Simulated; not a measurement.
The cost of calculations on Fe3N

The system is a crystal of composition Fe3N. A run at the r²SCAN level (4 atoms, 14×14×6 k mesh) took 3.3 min, on 1 thread of an Arm Neoverse V1. Every run below took under five minutes.

Starting cell: 4 atoms, space group Cmmm, edges of 2.627, 2.627 and 6.720 Å, angles of 90°, 90° and 115.7°, 10.45 Å³ per atom. Relaxation of cell and atoms, run with an electronic-structure code. Further output: populations. Settings: plane waves to 420 eV with PAW; a 14×14×6 k mesh; spin-polarised. PBE took 4.2 min on 1 thread of an Arm Neoverse V1. Result: relaxed volume 10.47 Å³/atom, no gap, net moment 7.40 μB.

Another cell: 4 atoms, space group Cmmm, edges of 2.632, 2.632 and 6.710 Å, angles of 90°, 90° and 115.7°, 10.47 Å³ per atom. Single point with forces, stress and populations, computed with an electronic-structure code. Settings: plane waves to 500 eV with PAW; a 14×14×6 k mesh; spin-polarised. r²SCAN took 3.3 min on 1 thread of an Arm Neoverse V1. Result: no gap, pressure 3.8 GPa, largest force 0.627 eV/Å, net moment 8.74 μB.

The forces show that the atoms are well away from equilibrium.

The r²SCAN run was launched with:
    dft run input.yaml --threads 1 --pin off --max-ram 2560MiB --backend cpu --events-out ev --progress --plain --runs-dir out

Times are wall-clock times, each measured once on a shared host, where other jobs can slow it. The times of the program are those of a development build of December 2026. With spin, its times can include a search for a lower state. Some runs may not have reached the lowest state. The results hold for the settings shown, and need not be converged.
